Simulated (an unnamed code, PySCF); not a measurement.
# CH2AlO: results and run times by method

CH2AlO has 5 atoms, and is taken here with a charge of +1 and with spin multiplicity 1. A run at the CCSD(T)/def2-TZVPP level (132 basis functions) took 6.5 s in the unnamed code, on 2 threads of an Arm Neoverse V1.

Neighbour distances: Al–O 2.02 Å, C–O 1.22 Å, C–H 1.10 Å. Single points, computed with the unnamed code. Settings: def2-TZVPP (132 functions). Hardware for each run: 2 threads of an Arm Neoverse V1.

| Method | Energy (hartree) | Correlation energy (hartree) | HOMO–LUMO gap (eV) | Wall time | Notes |
| --- | --- | --- | --- | --- | --- |
| PBE-D4 | −356.47504 | – | – | 1.1 s |  |
| r²SCAN-D4 | −356.64086 | – | – | 2.4 s |  |
| B3LYP-D4 | −356.77177 | – | – | 1.4 s |  |
| PBE0-D4 | −356.49560 | – | 4.81 | 1.4 s |  |
| ωB97M-V | −356.69524 | – | – | 4.5 s |  |
| CCSD(T) | −356.09120 | −0.45950 | – | 6.5 s | 7 frozen orbitals |

At the same numerical settings on the same kind of machine, r²SCAN-D4 took about 2.2 times as long as PBE-D4, ωB97M-V about 4.1 times and CCSD(T) about 5.9 times.

Another geometry was used too. Neighbour distances: Al–O 2.03 Å, C–O 1.22 Å, C–H 1.11 Å. Single points, computed with PySCF 2.14.0 (with in-house routines). Settings: def2-TZVP (111 functions); density fitting. Hardware for each run: 1 thread of an Arm Neoverse N1.

| Method | Energy (hartree) | HOMO–LUMO gap (eV) |
| --- | --- | --- |
| PBE-D3(BJ) | −356.47472 | 2.74 |
| M06-L | −356.70962 | 3.15 |
| HF | −355.63012 | 10.70 |
| PBE0-D3(BJ) | −356.49504 | 4.88 |

No ratio to PBE-D3(BJ) is drawn for M06-L or PBE0-D3(BJ), because of different settings or a very short run.

The CCSD(T)/def2-TZVPP run was launched with `dft run in.yaml --threads 2 --pin off --events-out ev --progress --plain --max-ram 4352MiB`.

Times are wall-clock times, each measured once on a shared host, where other jobs can slow it. The unnamed code was a development build of December 2026, and later builds may differ in speed. Unless noted, its times include a search for a lower state from other starts. The results hold for the settings shown, and need not be converged.
